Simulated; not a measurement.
# What r²SCAN and CCSD(T) cost for C7H6N2

C7H6N2 (SMILES C#Cc1cncc(N)c1) has 15 atoms, and is taken here as neutral and with spin multiplicity 1. A run at the CCSD(T)/def2-SVP level (156 basis functions) took 4.0 min, on 2 threads of an AMD EPYC (Zen 3).

Neighbour distances: C–N 1.33 to 1.38 Å, C–C 1.23 to 1.43 Å, N–H 1.02 Å, C–H 1.08 to 1.11 Å. Single points, run with an electronic-structure code. Each run used 2 threads of an AMD EPYC (Zen 3).
- MP2 (def2-TZVPP, 363 functions; 9 frozen orbitals): 68 s; energy −379.02020 hartree, correlation energy −1.49101 hartree
- CCSD(T) (def2-SVP, 156 functions; 9 frozen orbitals): 4.0 min; energy −378.43275 hartree, correlation energy −1.32274 hartree

No cost ratio is given, since the runs differ in settings.

Another geometry was used too. Neighbour distances: C–N 1.32 to 1.37 Å, C–C 1.20 to 1.41 Å, N–H 1.01 Å, C–H 1.05 to 1.08 Å. Single point, run with an electronic-structure code. Settings: def2-SVP (156 functions); no search from other starts. r²SCAN-D4 took 8.7 s on 2 threads of an AMD EPYC (Zen 3). Result: energy −379.29173 hartree, HOMO–LUMO gap 3.65 eV.

The CCSD(T)/def2-SVP run was launched with `dft run input.yaml --threads 2 --pin off --max-ram 5220MiB --events-out events.jsonl --progress --plain --runs-dir runs`.

Times are wall-clock times, each measured once on a shared host, where other jobs can slow it. The program was a development build of December 2026, and later builds may differ in speed. Unless noted, its times include a search for a lower state from other starts. The results hold for the settings shown, and need not be converged.
